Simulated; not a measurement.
# What PBE and CCSD(T) cost for GeO2

GeO2 has 3 atoms, and is taken here as neutral and with spin multiplicity 1. A run at the CCSD(T)/def2-QZVPP level (203 basis functions) needed 3.9 min, on 1 thread of an Arm Neoverse V1.

Neighbour distances: Ge–O 1.74 Å. Single points, computed with an electronic-structure code. Hardware for each run: 1 thread of an Arm Neoverse V1.

| Method | Basis | Energy (hartree) | Correlation energy (hartree) | Dipole (D) | Wall time | Notes |
| --- | --- | --- | --- | --- | --- | --- |
| PBE | cc-pVDZ (55 functions) | −2226.86187 | – | – | 22 s | unrestricted |
| r²SCAN | cc-pVDZ (55 functions) | −2227.23852 | – | 2.31 | 57 s | unrestricted; also forces |
| HF | cc-pVDZ (55 functions) | −2225.00086 | – | – | 8.0 s | unrestricted |
| B3LYP | cc-pVDZ (55 functions) | −2227.36002 | – | – | 12 s | unrestricted |
| HSE06 | cc-pVDZ (55 functions) | −2226.88695 | – | – | 26 s | unrestricted |
| r²SCANh | cc-pVDZ (55 functions) | −2227.21662 | – | – | 58 s | unrestricted |
| B2PLYP | cc-pVDZ (55 functions) | −2226.77086 | – | – | 19 s | 16 frozen orbitals; unrestricted |
| RPA@PBE | cc-pVDZ (55 functions) | −2225.57710 | −0.70572 | – | 28 s | 16 frozen orbitals; unrestricted |
| CCSD | cc-pVDZ (55 functions) | −2225.39599 | −0.39513 | – | 28 s | 16 frozen orbitals; unrestricted |
| CCSD(T) | cc-pVDZ (55 functions) | −2225.40544 | −0.53584 | – | 22 s | 16 frozen orbitals; also forces |
| CCSD(T) | def2-QZVPP (203 functions) | −2225.70827 | −0.69002 | – | 3.9 min | 16 frozen orbitals |
| CCSDT(Q) | cc-pVDZ (55 functions) | −2225.41674 | −0.54715 | – | 33 s | 16 frozen orbitals |

No ratio to PBE/cc-pVDZ is drawn for the higher levels, because of different settings or searches for a lower state. ⟨S²⟩ of the unrestricted determinant reaches 1.03, against 0.00 for a pure spin state. CCSDT(Q)/cc-pVDZ lies 11.30 millihartree below CCSD(T)/cc-pVDZ. The T1 diagnostic reaches 0.073, so coupled cluster is less dependable here than usual.

Another geometry was used too. Neighbour distances: Ge–O 1.61 Å. Single points, computed with an electronic-structure code. Settings: def2-TZVP (110 functions); no search from other starts; started from an earlier run. Each one ran with 4 threads of an Arm Neoverse V2.

| Method | Energy (hartree) | Correlation energy (hartree) | HOMO–LUMO gap (eV) | Wall time | Notes |
| --- | --- | --- | --- | --- | --- |
| BLYP-D4 | −2227.54414 | – | 3.75 | 0.40 s |  |
| MP2 | −2225.81830 | −0.73323 | – | 0.45 s | 11 frozen orbitals |

No cost ratio is given, because of a start from an earlier run.

The CCSD(T)/def2-QZVPP run was launched with `dft run in.yaml --threads 1 --pin off --events-out ev --progress --plain --max-ram 2393MiB`.

Times are wall-clock times, each measured once on a host shared with other jobs, which makes it rough. The program was a development build of December 2026, and later builds may differ in speed. Unless noted, its times include a search for a lower state from other starts. Results belong to these settings; their convergence is not shown here.
